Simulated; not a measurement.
Ru3H6 at 8 levels of theory: results, times and hardware

Ru3H6 has 9 atoms, and is taken here as neutral and with spin multiplicity 5, which need not be its ground state. A run at the RPA@PBE/def2-TZVP level (156 basis functions) needed 10 s, on 4 threads of an Arm Neoverse V2, building on an earlier run. Every run below took under a minute.

Neighbour distances: Ru–Ru 2.32 to 2.50 Å, Ru–H 1.55 to 2.04 Å. Single points, computed with an electronic-structure code. Settings: unrestricted; no search from other starts. Hardware for each run: 4 threads of an Arm Neoverse V2.

Method     Basis                      Energy (hartree)  Correlation energy (hartree)  Wall time  Notes
PBE-D4     def2-TZVP (156 functions)  −288.35345        –                             11 s       core potential; started from an earlier run
r²SCAN-D4  def2-TZVP (156 functions)  −288.37637        –                             25 s       core potential; started from an earlier run
HF         STO-3G (87 functions)      −13196.56945      –                             17 s
B3LYP-D4   def2-TZVP (156 functions)  −288.34575        –                             16 s       core potential; started from an earlier run
HSE06-D4   def2-TZVP (156 functions)  −288.17866        –                             8.5 s      core potential; started from an earlier run
PBE0-D4    def2-TZVP (156 functions)  −288.18118        –                             14 s       core potential; started from an earlier run
B2PLYP     def2-TZVP (156 functions)  −287.81360        –                             13 s       no frozen orbitals; core potential; started from an earlier run
RPA@PBE    def2-TZVP (156 functions)  −287.71984        −2.29841                      10 s       no frozen orbitals; core potential; started from an earlier run

No ratio to PBE-D4/def2-TZVP is drawn for the higher levels, because of a start from an earlier run. ⟨S²⟩ of the unrestricted determinant reaches 9.79, against 6.00 for a pure spin state.

The RPA@PBE/def2-TZVP run was launched with:
    dft run in.yaml --threads 4 --pin off --events-out ev --progress --plain --max-ram 3916MiB

Times are wall-clock times, each measured once on a shared host, where other jobs can slow it. The program was a development build of December 2026, and later builds may differ in speed. Results belong to these settings; their convergence is not shown here.
